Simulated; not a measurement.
# The cost of calculations on B3SiHBr

B3SiHBr (SMILES [Si]B1BB1Br) has 6 atoms, and is taken here as neutral and with spin multiplicity 2. A run at the r²SCAN-D4/def2-SVP level (97 basis functions) needed 6.3 s, on 2 threads of an Arm Neoverse V1. Every run below took under ten seconds.

Neighbour distances: B–Br 1.91 Å, B–Si 1.87 Å, B–B 1.55 to 1.60 Å, B–H 1.17 Å. Single points, computed with an electronic-structure code. Settings: unrestricted. Each run used 2 threads of an Arm Neoverse V1.
- r²SCAN-D4 (def2-SVP, 97 functions; no search from other starts): 6.3 s; energy −2938.13080 hartree
- HF (STO-3G, 43 functions): 2.9 s; energy −2903.79801 hartree

No ratio is drawn from the two times, since the runs differ in settings. ⟨S²⟩ of the unrestricted determinant reaches 0.98, against 0.75 for a pure spin state.

The r²SCAN-D4/def2-SVP run was launched with `dft run input.yaml --threads 2 --pin off --max-ram 4350MiB --events-out events.jsonl --progress --plain --runs-dir runs`.

Times are wall-clock times, each measured once on a host shared with other jobs, which makes it rough. The program was a development build of December 2026, and later builds may differ in speed. Unless noted, its times include a search for a lower state from other starts. The results hold for the settings shown, and need not be converged.
